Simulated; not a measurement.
The cost of calculations on C6H4FN

C6H4FN (SMILES C#Cc1c[nH]c(F)c1) has 12 atoms, and is taken here as neutral and with spin multiplicity 1. A run at the CCSD(T)/def2-SVP level (132 basis functions) needed 24 s, on 2 threads of an Intel Xeon Platinum 8488C (Sapphire Rapids).

Neighbour distances include: C–F 1.33 Å, C–N 1.37 to 1.38 Å, C–C 1.21 to 1.44 Å, N–H 1.01 Å. Single points, run with an electronic-structure code. Each run used 2 threads of an Intel Xeon Platinum 8488C (Sapphire Rapids).

Method   Basis                       Energy (hartree)  Correlation energy (hartree)  Wall time  Notes
MP2      def2-TZVPP (304 functions)  −384.85384        −1.37262                      13 s       8 frozen orbitals
CCSD(T)  def2-SVP (132 functions)    −384.23055        −1.18841                      24 s       8 frozen orbitals

No cost ratio is given, since the runs differ in settings.

Another geometry was used too. Neighbour distances include: C–F 1.34 Å, C–N 1.36 Å, C–C 1.20 to 1.42 Å, N–H 1.01 Å. Single point, computed with an electronic-structure code. Settings: def2-SVP (132 functions); no search from other starts. r²SCAN-D4 took 2.0 s on 2 threads of an Intel Xeon Platinum 8488C (Sapphire Rapids). Result: energy −385.05815 hartree, HOMO–LUMO gap 4.69 eV.

The CCSD(T)/def2-SVP run was launched with:
    dft run input.yaml --threads 2 --pin off --max-ram 5220MiB --events-out events.jsonl --progress --plain --runs-dir runs

Each time is the wall time of a single run on a host shared with other jobs, which makes it rough. The program was a development build of December 2026, and later builds may differ in speed. Unless noted, its times include a search for a lower state from other starts. Results belong to these settings; their convergence is not shown here.
